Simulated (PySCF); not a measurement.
# C4H3FN2O3 at 2 levels of theory: results, times and hardware

C4H3FN2O3 (SMILES CC(=O)Oc1nc(F)no1) has 13 atoms, and is taken here as neutral and with spin multiplicity 1. A TDDFT calculation at the PBE0/def2-SVPD level (236 basis functions) finished in 73 s in PySCF, on 1 thread of an Arm Neoverse V1. Every run below took under five minutes.

Neighbour distances include: C–F 1.30 Å, N–O 1.36 Å, C–O 1.19 to 1.40 Å, C–N 1.30 to 1.35 Å. TDDFT calculations with polarisability, run with PySCF 2.14.0 (with in-house routines). Settings: density fitting. Each one ran with 1 thread of an Arm Neoverse V1.

| Method | Basis | Lowest singlet excitation (eV) | HOMO–LUMO gap (eV) | Wall time | Notes |
| --- | --- | --- | --- | --- | --- |
| PBE0 | def2-SVPD (236 functions) | 5.59 | 6.88 | 73 s | 6 singlets and 2 triplets |
| mPW1PW91 | pcseg-1 (155 functions) | 5.75 | 7.20 | 23 s | 1 singlet and 2 triplets; continuum solvent, dichloromethane |

No cost ratio is given, since the runs differ in settings.

Each time is the wall time of a single run on a shared host, where other jobs can slow it. Results belong to these settings; their convergence is not shown here.
